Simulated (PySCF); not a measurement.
# Timings for C2HBrN2S: BP86 and PBE0

C2HBrN2S (SMILES Brc1ncsn1) has 7 atoms, and is taken here as neutral and with spin multiplicity 1. An NMR calculation at the PBE0/pcSseg-1 level (138 basis functions) finished in 12 s in PySCF, on 1 thread of an Arm Neoverse V1.

Neighbour distances include: C–Br 1.86 Å, N–S 1.63 Å, C–S 1.73 Å, C–N 1.29 to 1.35 Å. NMR calculations with field gradients, run with PySCF 2.14.0 (with in-house routines). Settings: pcSseg-1 (138 functions); density fitting. Each one ran with 1 thread of an Arm Neoverse V1.
- BP86 (also a triplet excitation): 17 s; mean C shielding 11.6 ppm, mean H shielding 22.54 ppm, HOMO–LUMO gap 4.07 eV
- PBE0: 12 s; mean C shielding 12.2 ppm, mean H shielding 22.29 ppm, HOMO–LUMO gap 6.07 eV

No ratio is drawn from the two times, since the runs differ in settings.

Times are wall-clock times, each measured once on a shared host, where other jobs can slow it. Results belong to these settings; their convergence is not shown here.
